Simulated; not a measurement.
# CdZnF4 at 3 levels of theory: results, times and hardware

The system is a crystal of composition CdZnF4. A run at the HSE06 level (6 atoms, 4×4×6 k mesh) finished in 9.4 min, on 1 thread of an AMD EPYC 9R45 (Zen 5). Every run below took under ten minutes.

Cell: 6 atoms, space group Cmmm, edges of 5.013, 5.013 and 3.350 Å, angles of 90°, 90° and 90.6°, 14.03 Å³ per atom. Single points, computed with an electronic-structure code. Settings: no spin polarisation. Each run used 1 thread of an AMD EPYC 9R45 (Zen 5).
- PBE (plane waves to 420 eV with PAW; 6×6×8 mesh; also forces, stress, bands on a path, DOS, Bader charges, populations and fields on a grid): 49 s; gap 3.00 eV, pressure 0.0 GPa, largest force 0.006 eV/Å
- r²SCAN (plane waves to 500 eV with PAW; 6×6×8 mesh; started from an earlier run; also analysis of states): 10 s; gap 3.66 eV
- HSE06 (plane waves to 420 eV with PAW; 4×4×6 mesh; also forces, stress, bands on a path, DOS and populations): 9.4 min; gap 5.27 eV, pressure −3.0 GPa, largest force 0.047 eV/Å

No ratio to PBE is drawn for r²SCAN or HSE06, since the runs differ in settings.

The HSE06 run was launched with `dft run input.yaml --threads 1 --pin off --max-ram 2560MiB --backend cpu --events-out ev --progress --plain --runs-dir out`.

Times are wall-clock times, each measured once on a host shared with other jobs, which makes it rough. The program was a development build of December 2026, and later builds may differ in speed. Gaps are read on the k mesh, which can miss the band edges. Results belong to these settings; their convergence is not shown here.
